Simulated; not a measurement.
Timings for SiNH2Se: r²SCAN, CCSD(T) and more

SiNH2Se (SMILES N=[Si][SeH]) has 5 atoms, and is taken here as neutral and with spin multiplicity 2. A run at the CCSD(T)/def2-SVP level (74 basis functions) took 19 s, on 1 thread of an Intel Xeon Platinum 8259CL (Cascade Lake).

Neighbour distances: Si–Se 2.33 Å, Si–N 1.63 Å, Se–H 1.49 Å, N–H 1.02 Å. Single points, computed with an electronic-structure code. Settings: unrestricted. Each run used 1 thread of an Intel Xeon Platinum 8259CL (Cascade Lake).

Method   Basis                       Energy (hartree)  Correlation energy (hartree)  Dipole (D)  Wall time  Notes
PBE0     def2-TZVPD (155 functions)  −2746.53426       –                             0.64        20 s       also forces
MP2      def2-TZVPP (149 functions)  −2744.95237       −0.55977                      –           25 s       15 frozen orbitals
CCSD(T)  def2-SVP (74 functions)     −2744.43786       −0.51758                      –           19 s       15 frozen orbitals

No ratio to PBE0/def2-TZVPD is drawn for MP2/def2-TZVPP or CCSD(T)/def2-SVP, since the runs differ in settings.

Another geometry was used too. Neighbour distances: Si–Se 2.38 Å, Si–N 1.61 Å, Se–H 1.45 Å, N–H 1.01 Å. Single point, computed with an electronic-structure code. Settings: def2-SVP (74 functions); unrestricted; no search from other starts. r²SCAN-D4 took 4.2 s on 1 thread of an Intel Xeon Platinum 8259CL (Cascade Lake). Result: energy −2746.46836 hartree.

The CCSD(T)/def2-SVP run was launched with:
    dft run input.yaml --threads 1 --pin off --max-ram 2610MiB --events-out events.jsonl --progress --plain --runs-dir runs

Times are wall-clock times, each measured once on a shared host, where other jobs can slow it. The times of the program are those of a development build of December 2026. Unless noted, its times include a search for a lower state from other starts. Results belong to these settings; their convergence is not shown here.
